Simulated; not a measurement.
The cost of calculations on Si2ClF

Si2ClF (SMILES F[Si]#[Si]Cl) has 4 atoms, and is taken here as neutral and with spin multiplicity 1. A run at the r²SCAN-D4/def2-SVP level (68 basis functions) needed 1.6 s, on 1 thread of an Intel Xeon 6975P-C (Granite Rapids). Every run below took under ten seconds.

Neighbour distances: Si–Cl 2.13 Å, Si–Si 2.30 Å, Si–F 1.67 Å. Single points, run with an electronic-structure code. Each one ran with 1 thread of an Intel Xeon 6975P-C (Granite Rapids).

Method     Basis                    Energy (hartree)  Wall time  Notes
r²SCAN-D4  def2-SVP (68 functions)  −1138.47085       1.6 s      no search from other starts
HF         STO-3G (32 functions)    −1123.78344       0.12 s

No cost ratio is given, since the runs differ in settings.

The r²SCAN-D4/def2-SVP run was launched with:
    dft run input.yaml --threads 1 --pin off --max-ram 2610MiB --events-out events.jsonl --progress --plain --runs-dir runs

Times are wall-clock times, each measured once on a shared host, where other jobs can slow it. The times of the program are those of a development build of December 2026. Unless noted, its times include a search for a lower state from other starts. Results belong to these settings; their convergence is not shown here.
